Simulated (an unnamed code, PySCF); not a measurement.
# The cost of calculations on CH4Si

CH4Si (SMILES [CH][SiH3]) has 6 atoms, and is taken here as neutral and with spin multiplicity 3, which need not be its ground state. A run at the full CI/STO-3G level (18 basis functions) finished in 3.6 s in the unnamed code, on 1 thread of an Arm Neoverse V1.

Neighbour distances: Si–C 1.81 Å, Si–H 1.46 to 1.47 Å, C–H 1.07 Å. Single points, computed with the unnamed code. Settings: STO-3G (18 functions); unrestricted. Each one ran with 1 thread of an Arm Neoverse V1.

| Method | Energy (hartree) | Correlation energy (hartree) | Wall time | Notes |
| --- | --- | --- | --- | --- |
| PBE | −325.78009 | – | 1.7 s |  |
| SVWN5 | −324.39690 | – | 1.0 s |  |
| r²SCAN | −325.97184 | – | 4.5 s |  |
| HF | −325.22745 | – | 0.12 s |  |
| HSE06 | −325.83463 | – | 2.2 s |  |
| PBE0 | −325.84403 | – | 1.9 s |  |
| ωB97M-V | −326.01243 | – | 23 s |  |
| B2PLYP | −325.79566 | – | 2.1 s | 6 frozen orbitals |
| MP2 | −325.28696 | −0.05950 | 0.12 s | 6 frozen orbitals |
| RPA@PBE | −325.36398 | −0.15179 | 2.0 s | 6 frozen orbitals |
| CCSD(T) | −325.31805 | −0.09060 | 0.22 s | 6 frozen orbitals |
| CCSDT | −325.31837 | −0.09092 | 0.71 s | 6 frozen orbitals |
| CCSDT(Q) | −325.31840 | −0.09094 | 0.93 s | 6 frozen orbitals |
| CCSDTQ | −325.31841 | −0.09095 | 24 s | 6 frozen orbitals |
| full CI | −325.31837 | – | 3.6 s | 6 frozen orbitals |

No ratio to PBE is drawn for the higher levels, because of different settings or searches for a lower state. CCSDTQ lies 0.36 millihartree below CCSD(T).

The geometry is the same as above. Single points, run with PySCF 2.14.0. Settings: STO-6G (18 functions); unrestricted. Each one ran with 1 thread of an Arm Neoverse V1.

| Method | Energy (hartree) | Correlation energy (hartree) | Dipole (D) | Notes |
| --- | --- | --- | --- | --- |
| PBE | −328.47522 | – | 0.27 |  |
| r²SCAN | −328.67029 | – | 0.21 |  |
| PBE0 | −328.53233 | – | 0.27 |  |
| B2PLYP | −328.48412 | – | – | 6 frozen orbitals |
| MP2 | −327.96137 | −0.05977 | – | 6 frozen orbitals |
| CISD | −327.98796 | −0.08636 | – | 6 frozen orbitals |
| CCSD(T) | −327.99261 | −0.09102 | – | 6 frozen orbitals |
| CCSDT | −327.99293 | −0.09134 | – | 6 frozen orbitals |

CCSDT lies 0.32 millihartree below CCSD(T).

The full CI/STO-3G run was launched with `dft run job.yaml --threads 1 --pin off --max-ram 2610MiB --events-out events.jsonl --progress --plain --runs-dir runs`.

Each time is the wall time of a single run on a shared host, where other jobs can slow it. The unnamed code was a development build of December 2026, and later builds may differ in speed. Unless noted, its times include a search for a lower state from other starts. Results belong to these settings; their convergence is not shown here.
